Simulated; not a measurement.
# GaHClF: results and run times by method

GaHClF has 4 atoms, and is taken here as neutral and with spin multiplicity 3, which need not be its ground state. A run at the CCSD(T)/def2-TZVPP level (135 basis functions) finished in 5.5 min, on 1 thread of an AMD EPYC (Zen 3). Every run below took under ten minutes.

Neighbour distances: Ga–Cl 2.27 Å, Ga–F 1.79 Å. No bond of normal length joins GaClF and H, which come within 1.94 Å. Single points, computed with an electronic-structure code. Settings: unrestricted. Each run used 1 thread of an AMD EPYC (Zen 3).
- PBE0 (def2-TZVPD, 149 functions; also forces): 26 s; energy −2485.02462 hartree, dipole 2.15 D
- CCSD(T) (def2-TZVPP, 135 functions; 15 frozen orbitals): 5.5 min; energy −2483.49069 hartree, correlation energy −0.68125 hartree

No ratio is drawn from the two times, since the runs differ in settings.

The CCSD(T)/def2-TZVPP run was launched with `dft run input.yaml --threads 1 --pin off --max-ram 2610MiB --events-out events.jsonl --progress --plain --runs-dir runs`.

Each time is the wall time of a single run on a shared host, where other jobs can slow it. The program was a development build of December 2026, and later builds may differ in speed. Unless noted, its times include a search for a lower state from other starts. The results hold for the settings shown, and need not be converged.
